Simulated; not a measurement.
# What PBE and RPA@PBE cost for LiNbO3

LiNbO3 has 5 atoms, and is taken here as neutral and with spin multiplicity 5, which need not be its ground state. A run at the RPA@PBE/def2-TZVP level (147 basis functions) needed 3.9 s, on 4 threads of an Arm Neoverse V2, building on an earlier run. Every run below took under a minute.

Neighbour distances: Nb–O 1.78 to 2.10 Å, Li–Nb 2.57 Å, Li–O 1.84 to 1.89 Å. Single points, computed with an electronic-structure code. Settings: unrestricted; no search from other starts. Hardware for each run: 4 threads of an Arm Neoverse V2.

| Method | Basis | Energy (hartree) | Correlation energy (hartree) | Wall time | Notes |
| --- | --- | --- | --- | --- | --- |
| BLYP-D4 | def2-TZVP (147 functions) | −290.23642 | – | 2.4 s | core potential; started from an earlier run |
| PBE-D4 | def2-TZVP (147 functions) | −290.04070 | – | 2.3 s | core potential; started from an earlier run |
| r²SCAN-D4 | def2-TZVP (147 functions) | −290.18459 | – | 12 s | core potential; started from an earlier run |
| HF | STO-3G (47 functions) | −3944.98473 | – | 0.45 s |  |
| CAM-B3LYP-D4 | def2-TZVP (147 functions) | −290.12118 | – | 7.0 s | core potential; started from an earlier run |
| PBE0-D4 | def2-TZVP (147 functions) | −289.97822 | – | 6.0 s | core potential; started from an earlier run |
| r²SCAN0-D4 | def2-TZVP (147 functions) | −290.08482 | – | 13 s | core potential; started from an earlier run |
| B2PLYP | def2-TZVP (147 functions) | −289.99602 | – | 6.0 s | 3 frozen orbitals; core potential; started from an earlier run |
| RPA@PBE | def2-TZVP (147 functions) | −290.04550 | −1.65654 | 3.9 s | 3 frozen orbitals; core potential; started from an earlier run |

No ratio to PBE-D4/def2-TZVP is drawn for the higher levels, because of a start from an earlier run.

The RPA@PBE/def2-TZVP run was launched with `dft run in.yaml --threads 4 --pin off --events-out ev --progress --plain --max-ram 3916MiB`.

Each time is the wall time of a single run on a host shared with other jobs, which makes it rough. The program was a development build of December 2026, and later builds may differ in speed. Results belong to these settings; their convergence is not shown here.
